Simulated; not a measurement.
# How long does r²SCAN take for CH4AlGeN?

CH4AlGeN has 8 atoms, and is taken here as neutral and with spin multiplicity 1. A run at the r²SCAN-D4/def2-SVP level (98 basis functions) took 3.3 s, on 2 threads of an Intel Xeon at 2.5 GHz (Skylake/Cascade Lake). Every run below took under ten seconds.

Neighbour distances include: Ge–N 1.81 Å, Al–N 1.98 Å, Al–C 1.98 Å, C–N 1.30 Å. Single points, run with an electronic-structure code. Each one ran with 2 threads of an Intel Xeon at 2.5 GHz (Skylake/Cascade Lake).

| Method | Basis | Energy (hartree) | HOMO–LUMO gap (eV) | Wall time | Notes |
| --- | --- | --- | --- | --- | --- |
| r²SCAN-D4 | def2-SVP (98 functions) | −2414.13400 | 2.58 | 3.3 s | no search from other starts |
| HF | STO-3G (41 functions) | −2384.15663 | – | 0.58 s |  |

No ratio is drawn from the two times, since the runs differ in settings.

The r²SCAN-D4/def2-SVP run was launched with `dft run input.yaml --threads 2 --pin off --max-ram 4350MiB --events-out events.jsonl --progress --plain --runs-dir runs`.

Times are wall-clock times, each measured once on a shared host, where other jobs can slow it. The program was a development build of December 2026, and later builds may differ in speed. Unless noted, its times include a search for a lower state from other starts. The results hold for the settings shown, and need not be converged.
